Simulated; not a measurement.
# CH4ClFGe at 5 levels of theory: results, times and hardware

CH4ClFGe (SMILES [CH3][GeH]([F])[Cl]) has 8 atoms, and is taken here as neutral and with spin multiplicity 1. A run at the CCSD(T)/def2-SVP level (98 basis functions) finished in 28 s, on 1 thread of an Intel Xeon at 2.5 GHz (Skylake/Cascade Lake). Every run below took under five minutes.

Neighbour distances include: Ge–Cl 2.17 Å, Ge–F 1.76 Å, Ge–C 1.94 Å, Ge–H 1.55 Å. Single points, run with an electronic-structure code. Each run used 1 thread of an Intel Xeon at 2.5 GHz (Skylake/Cascade Lake).

| Method | Basis | Energy (hartree) | Correlation energy (hartree) | HOMO–LUMO gap (eV) | Dipole (D) | Wall time | Notes |
| --- | --- | --- | --- | --- | --- | --- | --- |
| PBE0 | def2-TZVPD (213 functions) | −2677.16997 | – | 8.59 | 3.07 | 33 s | also forces |
| MP2 | def2-TZVPP (208 functions) | −2675.54496 | −0.87088 | – | – | 22 s | 16 frozen orbitals |
| CCSD(T) | def2-SVP (98 functions) | −2674.81206 | −0.73665 | – | – | 28 s | 16 frozen orbitals |

No ratio to PBE0/def2-TZVPD is drawn for MP2/def2-TZVPP or CCSD(T)/def2-SVP, since the runs differ in settings.

Neighbour distances at the start include: Ge–Cl 2.22 Å, Ge–F 1.68 Å, Ge–C 1.96 Å, Ge–H 1.55 Å. Geometry optimisations, computed with an electronic-structure code. Settings: def2-SVP (98 functions).

| Method | Energy (hartree) | Dipole (D) | Wall time | Hardware |
| --- | --- | --- | --- | --- |
| PBE-D4 | −2676.47710 | 2.82 | 28 s | 2 threads, Arm Neoverse V1 |
| PBE0 | −2676.57566 | 2.97 | 80 s | 2 threads, Intel Xeon Platinum 8259CL (Cascade Lake) |

No cost ratio is given, since the runs differ in hardware.

Another geometry was used too. Neighbour distances include: Ge–Cl 2.09 Å, Ge–F 1.76 Å, Ge–C 1.98 Å, Ge–H 1.51 Å. Single point, run with an electronic-structure code. Settings: def2-SVP (98 functions); no search from other starts. r²SCAN-D4 took 8.2 s on 1 thread of an Intel Xeon at 2.5 GHz (Skylake/Cascade Lake). Result: energy −2677.02941 hartree, HOMO–LUMO gap 7.45 eV.

A busy host probably lengthened the run of r²SCAN-D4.

The CCSD(T)/def2-SVP run was launched with `dft run input.yaml --threads 1 --pin off --max-ram 2610MiB --events-out events.jsonl --progress --plain --runs-dir runs`.

Times are wall-clock times, each measured once on a shared host, where other jobs can slow it. The times of the program are those of a development build of December 2026. Unless noted, its times include a search for a lower state from other starts. The results hold for the settings shown, and need not be converged.
